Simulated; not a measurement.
# The cost of calculations on Cu2I

Cu2I has 3 atoms, and is taken here with a charge of −1 and with spin multiplicity 3, which need not be its ground state. A run at the PBE0-D4/def2-TZVPD level (155 basis functions) needed 6.0 s, on 4 threads of an Arm Neoverse V2.

Neighbour distances: Cu–I 2.55 Å, Cu–Cu 2.31 Å. Single points, run with an electronic-structure code. Settings: def2-TZVPD (155 functions); unrestricted; no search from other starts; core potential. Hardware for each run: 4 threads of an Arm Neoverse V2.

| Method | Energy (hartree) | Wall time | Notes |
| --- | --- | --- | --- |
| PBE-D4 | −3578.36160 | 3.4 s | started from an earlier run |
| r²SCAN-D4 | −3578.94400 | 9.0 s | started from an earlier run |
| PBE0-D4 | −3578.37099 | 6.0 s |  |

No ratio to PBE-D4 is drawn for r²SCAN-D4 or PBE0-D4, because of different settings or a start from an earlier run. The highest filled level lies above zero in at least one run, where the extra charge is then held only by the finite basis.

The PBE0-D4 run was launched with `dft run in.yaml --threads 4 --pin off --events-out ev --progress --plain --max-ram 3916MiB`.

Each time is the wall time of a single run on a shared host, where other jobs can slow it. The program was a development build of December 2026, and later builds may differ in speed. The results hold for the settings shown, and need not be converged.
